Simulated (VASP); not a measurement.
# Ba2WCoO6: results and run times by method

The system is a crystal of composition Ba2WCoO6. A run at the HSE06 level (10 atoms, 2×2×2 k mesh) needed 14 min in VASP, with 1 MPI rank on an Intel Xeon Platinum 8375C (Ice Lake).

Starting cell: 10 atoms, space group Fm-3m, edges of 5.733 Å, angles of 60°, 13.33 Å³ per atom. Relaxations of cell and atoms, run with VASP 6.6.1. Further output: populations. Settings: a 5×5×5 k mesh; spin-polarised.

| Method | Basis | Relaxed volume (Å³/atom) | Gap (eV) | Net moment (μB) | Wall time | Hardware |
| --- | --- | --- | --- | --- | --- | --- |
| LDA | PAW (Ba_sv, Co, O, W_sv), 600 eV | 12.64 | none | 3.00 | 20 min | 1 MPI rank, AMD EPYC (Zen 5) |
| PBEsol | PAW (Ba_sv, Co, O, W_sv), 600 eV | 13.03 | none | 3.00 | 13 min | 1 MPI rank, Intel Xeon |
| r²SCAN | PAW (Ba_sv, Co, O, W_sv), 660 eV | 13.34 | none | 3.00 | 62 min | 1 MPI rank, Intel Xeon |

No ratio to LDA is drawn for r²SCAN, since the runs differ in hardware and settings. The time of r²SCAN includes a first relaxation with PBE, which took 15 min.

Another cell: 10 atoms, space group Fm-3m, edges of 5.595 Å, angles of 60°, 12.39 Å³ per atom. Single points with forces and stress, computed with VASP 6.6.1. Settings: plane waves to 520 eV with PAW (Ba_sv, Co, O, W_sv); no spin polarisation.

| Method | k mesh | Gap (eV) | Pressure (GPa) | Largest force (eV/Å) | Wall time | Hardware | Notes |
| --- | --- | --- | --- | --- | --- | --- | --- |
| PBE | 4×4×4 | none | 17.1 | 2.246 | 75 s | 1 MPI rank, Intel Xeon 6975P-C (Granite Rapids) |  |
| HSE06 | 2×2×2 | none | 12.3 | 1.431 | 14 min | 1 MPI rank, Intel Xeon Platinum 8375C (Ice Lake) | PRECFOCK = Fast; also fields on a grid |

No ratio is drawn from the two times, since the runs differ in hardware and settings. The forces show that the atoms are well away from equilibrium. The time of HSE06 includes a first step with PBE, which took 40 s.

Each step of the HSE06 run was launched with `mpirun -np 1 vasp_std > vasp.out`.

Times are wall-clock times, each measured once on a shared host, where other jobs can slow it. The 2×2×2 mesh is coarse, and a denser one would cost more. The results hold for the settings shown, and need not be converged.
